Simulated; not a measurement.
# What r²SCAN and CCSD(T) cost for C2H5O2

C2H5O2 (SMILES C[C](O)O) has 9 atoms, and is taken here as neutral and with spin multiplicity 2. A run at the CCSD(T)/def2-SVP level (81 basis functions) needed 12 s, on 2 threads of an Arm Neoverse V1. Every run below took under a minute.

Neighbour distances: C–O 1.36 to 1.38 Å, C–C 1.49 Å, O–H 0.96 to 0.97 Å, C–H 1.10 to 1.11 Å. Single points, run with an electronic-structure code. Settings: unrestricted. Each one ran with 2 threads of an Arm Neoverse V1.
- PBE0 (def2-TZVPD, 199 functions; also forces): 6.0 s; energy −229.45885 hartree, dipole 1.53 D
- MP2 (def2-TZVPP, 194 functions; 4 frozen orbitals): 3.6 s; energy −229.22481 hartree, correlation energy −0.79598 hartree
- CCSD(T) (def2-SVP, 81 functions; 4 frozen orbitals): 12 s; energy −228.83651 hartree, correlation energy −0.68221 hartree

No ratio to PBE0/def2-TZVPD is drawn for MP2/def2-TZVPP or CCSD(T)/def2-SVP, since the runs differ in settings.

Another geometry was used too. Neighbour distances: C–O 1.37 to 1.39 Å, C–C 1.49 Å, O–H 0.96 Å, C–H 1.09 to 1.10 Å. Single point, run with an electronic-structure code. Settings: def2-SVP (81 functions); unrestricted; no search from other starts. r²SCAN-D4 took 2.0 s on 2 threads of an Arm Neoverse V1. Result: energy −229.31521 hartree.

The CCSD(T)/def2-SVP run was launched with `dft run input.yaml --threads 2 --pin off --max-ram 4350MiB --events-out events.jsonl --progress --plain --runs-dir runs`.

Each time is the wall time of a single run on a shared host, where other jobs can slow it. The program was a development build of December 2026, and later builds may differ in speed. Unless noted, its times include a search for a lower state from other starts. Results belong to these settings; their convergence is not shown here.
